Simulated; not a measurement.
BeBr2 at 2 levels of theory: results, times and hardware

The system is a crystal of composition BeBr2. A relaxation of cell and atoms at the r²SCAN+rVV10 level (3 atoms, 10×10×10 k mesh) needed 67 s, on 2 threads of an Arm Neoverse V2. Every run below took under ten minutes.

Starting cell: 3 atoms, space group I4/mmm, edges of 6.717 Å, angles of 152.4°, 152.4° and 39.4°, 21.64 Å³ per atom. Relaxation of cell and atoms, run with an electronic-structure code. Further output: fields on a grid. Settings: plane waves to 500 eV with PAW; a 10×10×10 k mesh; no spin polarisation. r²SCAN+rVV10 took 67 s on 2 threads of an Arm Neoverse V2. Result: relaxed volume 21.73 Å³/atom, gap 0.29 eV.

Starting cell: 6 atoms, space group P1, edges of 6.668, 6.702 and 13.353 Å, angles of 152.7°, 152.4° and 39°, 21.07 Å³ per atom. Relaxation of cell and atoms, run with an electronic-structure code. Settings: plane waves to 420 eV with PAW; a 6×6×6 k mesh; no spin polarisation. PBEsol took 6.4 min on 2 threads of an Arm Neoverse V2. Result: relaxed volume 27.23 Å³/atom, gap 4.37 eV.

The r²SCAN+rVV10 run was launched with:
    dft run input.yaml --threads 2 --pin off --max-ram 2211MiB --backend cpu --events-out ev --progress --plain --runs-dir out

Times are wall-clock times, each measured once on a shared host, where other jobs can slow it. The times of the program are those of a development build of December 2026. Gaps are read on the k mesh, which can miss the band edges. Results belong to these settings; their convergence is not shown here.
